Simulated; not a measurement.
# What PBE and G₀W₀@PBE cost for BeI2

The system is a crystal of composition BeI2. A run at the G₀W₀@PBE level (3 atoms, 4×4×4 k mesh) needed 22 min, on 2 threads of an Arm Neoverse V1.

Cell: 3 atoms, space group R-3m, edges of 7.033 Å, angles of 31.6°, 28.33 Å³ per atom. Single points, run with an electronic-structure code. Settings: no spin polarisation.

| Method | Basis | k mesh | Gap (eV) | Pressure (GPa) | Largest force (eV/Å) | Wall time | Hardware | Notes |
| --- | --- | --- | --- | --- | --- | --- | --- | --- |
| PBE | PAW, 420 eV | 8×8×8 | 2.14 | 0.7 | 0.098 | 3.8 s | 2 threads, Arm Neoverse V1 | also forces, stress and bands on a path |
| r²SCAN | PAW, 500 eV | 8×8×8 | 2.51 | 0.8 | 0.034 | 11 s | 2 threads, Arm Neoverse V1 | also forces, stress and bands on a path |
| HSE06 | PAW, 420 eV | 4×4×4 | 3.08 | 0.3 | 0.237 | 47 s | 4 threads, Arm Neoverse V1 | also forces, stress and bands on a path |
| HSE06 | PAW, 420 eV | 6×6×6 | 2.95 | −0.1 | 0.218 | 5.2 min | 2 threads, Arm Neoverse V1 | also forces, stress and bands on a path |
| PBE0 | PAW, 420 eV | 6×6×6 | 3.63 | 0.0 | 0.206 | 5.5 min | 2 threads, Arm Neoverse V1 | also forces, stress, bands on a path and fields on a grid |
| G₀W₀@HSE06 | PAW, 420 eV | 4×4×4 | 3.77 | – | – | 8.8 min | 2 threads, Arm Neoverse V1 | 319 empty bands; screening to 140 eV; contour deformation |
| G₀W₀@LDA | PAW, 420 eV | 4×4×4 | 3.34 | – | – | 4.5 min | 2 threads, Arm Neoverse V1 | 319 empty bands; screening to 140 eV; contour deformation |
| G₀W₀@PBE | PAW, 420 eV | 4×4×4 | 3.49 | – | – | 22 min | 2 threads, Arm Neoverse V1 | 629 empty bands; screening to 220 eV; contour deformation |

No ratio to PBE is drawn for the higher levels, since the runs differ in hardware or settings. The 3.77 eV of G₀W₀@HSE06 is a quasiparticle gap; its starting point has 3.08 eV.

Starting cell: 3 atoms, space group R-3m, edges of 6.962 Å, angles of 31.6°, 27.46 Å³ per atom. Relaxations of cell and atoms, computed with an electronic-structure code. Settings: an 8×8×8 k mesh; no spin polarisation. Each run used 2 threads of an Arm Neoverse V1.

| Method | Basis | Relaxed volume (Å³/atom) | Gap (eV) | Wall time |
| --- | --- | --- | --- | --- |
| PBE-D4 | PAW, 420 eV | 27.57 | 2.09 | 14 s |
| r²SCAN+rVV10 | PAW, 500 eV | 28.33 | 2.47 | 78 s |

No cost ratio is given, since the runs differ in settings.

The G₀W₀@PBE run was launched with `dft run input.yaml --threads 2 --pin off --max-ram 2211MiB --backend cpu --events-out ev --progress --plain --runs-dir out`.

Times are wall-clock times, each measured once on a host shared with other jobs, which makes it rough. The times of the program are those of a development build of December 2026. Gaps are read on the k mesh, which can miss the band edges. Results belong to these settings; their convergence is not shown here.
